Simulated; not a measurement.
# Timings for Si3H7OCl: r²SCAN and ωB97M-V

Si3H7OCl (SMILES O[SiH](Cl)[SiH2][SiH3]) has 12 atoms, and is taken here as neutral and with spin multiplicity 3, which need not be its ground state. A run at the ωB97M-V/cc-pVTZ-DK level (264 basis functions) took 44 s, on 4 threads of an Intel Xeon 6975P-C (Granite Rapids). Every run below took under a minute.

Neighbour distances include: Si–Cl 2.07 Å, Si–Si 2.34 Å, Si–O 1.64 Å, Si–H 1.48 to 1.49 Å. Single point, computed with an electronic-structure code. Settings: cc-pVTZ-DK (264 functions); unrestricted. ωB97M-V took 44 s on 4 threads of an Intel Xeon 6975P-C (Granite Rapids). Result: energy −1411.22016 hartree.

Another geometry was used too. Neighbour distances include: Si–Cl 2.05 Å, Si–Si 2.30 to 2.32 Å, Si–O 1.63 Å, Si–H 1.47 Å. Single point, computed with an electronic-structure code. Settings: def2-SVP (121 functions); unrestricted; no search from other starts. r²SCAN-D4 took 14 s on 2 threads of an AMD EPYC (Zen 3). Result: energy −1407.37048 hartree.

The ωB97M-V/cc-pVTZ-DK run was launched with `dft run in.yaml --threads 4 --pin off --events-out ev --progress --plain --max-ram 10444MiB`.

Times are wall-clock times, each measured once on a host shared with other jobs, which makes it rough. The times of the program are those of a development build of December 2026. Unless noted, its times include a search for a lower state from other starts. Results belong to these settings; their convergence is not shown here.
